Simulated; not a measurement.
# Zn2SeS at 4 levels of theory: results, times and hardware

The system is a crystal of composition Zn2SeS. A run at the HSE06 level (8 atoms, 4×4×2 k mesh) finished in 98 s, on 8 threads of an Arm Neoverse V2. Every run below took under five minutes.

Cell: 8 atoms, space group Cm, edges of 3.884, 6.727 and 6.730 Å, angles of 99.6°, 90° and 106.8°, 20.72 Å³ per atom. Single points with forces and stress, computed with an electronic-structure code. Settings: no spin polarisation.
- PBEsol (plane waves to 420 eV with PAW (an earlier set); 4×4×2 mesh): 4.5 s on 3 threads of an Intel Xeon at 2.3 GHz; gap 1.55 eV, pressure 0.0 GPa, largest force 0.016 eV/Å
- r²SCAN (plane waves to 500 eV with PAW (an earlier set); 8×8×4 mesh): 19 s on 4 threads of an Intel Xeon 6975P-C (Granite Rapids); gap 2.25 eV, pressure 1.3 GPa, largest force 0.017 eV/Å
- HSE06 (plane waves to 420 eV with PAW (an earlier set); 4×4×2 mesh; also bands on a path): 98 s on 8 threads of an Arm Neoverse V2; gap 2.85 eV, pressure 2.8 GPa, largest force 0.039 eV/Å

No ratio to PBEsol is drawn for r²SCAN or HSE06, since the runs differ in hardware and settings. The gap is 1.30 eV wider with HSE06 than with PBEsol.

Starting cell: 16 atoms, space group Cm, edges of 6.784, 6.784 and 7.833 Å, angles of 90°, 106.8° and 99.6°, 21.24 Å³ per atom. Relaxations of cell and atoms, run with an electronic-structure code. Settings: a 4×4×4 k mesh; no spin polarisation.
- PBE (plane waves to 420 eV with PAW (an earlier set)): 56 s on 8 threads of an Intel Xeon 6975P-C (Granite Rapids); relaxed volume 21.80 Å³/atom, gap 1.48 eV
- r²SCAN (plane waves to 500 eV with PAW (an earlier set)): 2.5 min on 8 threads of an Intel Xeon Platinum 8259CL (Cascade Lake); relaxed volume 21.06 Å³/atom, gap 2.17 eV

No ratio is drawn from the two times, since the runs differ in hardware and settings.

The HSE06 run was launched with `dft run input.yaml --threads 8 --pin off --max-ram 22528MiB --backend cpu --events-out ev --progress --plain --runs-dir out`.

Each time is the wall time of a single run on a host shared with other jobs, which makes it rough. The program was a development build of December 2026, and later builds may differ in speed. Gaps are read on the k mesh, which can miss the band edges. Results belong to these settings; their convergence is not shown here.
